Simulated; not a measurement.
# C3H5BF2O at 2 levels of theory: results, times and hardware

C3H5BF2O (SMILES OC1CC1B(F)F) has 12 atoms, and is taken here as neutral and with spin multiplicity 1. A run at the r²SCAN-D4/def2-SVP level (123 basis functions) took 2.2 s, on 2 threads of an Intel Xeon at 2.7 GHz. Every run below took under ten seconds.

Neighbour distances include: C–O 1.38 Å, B–F 1.32 to 1.33 Å, C–C 1.48 to 1.54 Å, B–C 1.54 Å. Single points, computed with an electronic-structure code. Hardware for each run: 2 threads of an Intel Xeon at 2.7 GHz.

| Method | Basis | Energy (hartree) | Wall time | Notes |
| --- | --- | --- | --- | --- |
| r²SCAN-D4 | def2-SVP (123 functions) | −416.66225 | 2.2 s | no search from other starts |
| HF | STO-3G (40 functions) | −409.50386 | 0.41 s |  |

No cost ratio is given, since the runs differ in settings.

The r²SCAN-D4/def2-SVP run was launched with `dft run input.yaml --threads 2 --pin off --max-ram 4350MiB --events-out events.jsonl --progress --plain --runs-dir runs`.

Times are wall-clock times, each measured once on a shared host, where other jobs can slow it. The program was a development build of December 2026, and later builds may differ in speed. Unless noted, its times include a search for a lower state from other starts. Results belong to these settings; their convergence is not shown here.
